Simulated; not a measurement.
# The cost of calculations on C2H6FGeN

C2H6FGeN (SMILES C=N[CH](F)[GeH3]) has 11 atoms, and is taken here as neutral and with spin multiplicity 1. A run at the CCSD(T)/def2-TZVPP level (256 basis functions) took 64 s, on 4 threads of an Intel Xeon 6975P-C (Granite Rapids). Every run below took under five minutes.

Neighbour distances include: Ge–C 2.00 Å, C–F 1.38 Å, C–N 1.26 to 1.42 Å, Ge–H 1.53 to 1.54 Å. Single points, run with an electronic-structure code. Hardware for each run: 4 threads of an Intel Xeon 6975P-C (Granite Rapids).

| Method | Basis | Energy (hartree) | Correlation energy (hartree) | HOMO–LUMO gap (eV) | Dipole (D) | Wall time | Notes |
| --- | --- | --- | --- | --- | --- | --- | --- |
| PBE-D4 | def2-TZVPP (256 functions) | −2310.89047 | – | 4.33 | 2.59 | 1.4 s | also forces |
| r²SCAN-D4 | def2-TZVPP (256 functions) | −2311.33760 | – | 4.84 | 2.71 | 2.2 s | also forces |
| B3LYP-D4 | def2-TZVPP (256 functions) | −2311.53142 | – | 6.38 | 2.82 | 2.7 s | also forces |
| PBE0-D4 | def2-TZVPP (256 functions) | −2310.95267 | – | 6.84 | – | 1.7 s |  |
| ωB97X-V | def2-TZVPP (256 functions) | −2311.20179 | – | 11.47 | – | 4.0 s |  |
| B2PLYP | def2-TZVPP (256 functions) | −2310.92716 | – | – | – | 3.2 s | 13 frozen orbitals |
| MP2 | def2-QZVPP (497 functions) | −2309.94331 | −1.36328 | – | – | 20 s | 13 frozen orbitals |
| CCSD(T) | def2-TZVPP (256 functions) | −2309.64060 | −1.11309 | – | – | 64 s | 13 frozen orbitals |

With matching settings and hardware, r²SCAN-D4/def2-TZVPP took about 1.6 times as long as PBE-D4/def2-TZVPP, and B3LYP-D4/def2-TZVPP about 1.9 times. No ratio to PBE-D4/def2-TZVPP is drawn for the other higher levels, since the runs differ in settings.

The CCSD(T)/def2-TZVPP run was launched with `dft run in.yaml --threads 4 --pin off --events-out ev --progress --plain --max-ram 10444MiB`.

Times are wall-clock times, each measured once on a shared host, where other jobs can slow it. The program was a development build of December 2026, and later builds may differ in speed. Unless noted, its times include a search for a lower state from other starts. Results belong to these settings; their convergence is not shown here.
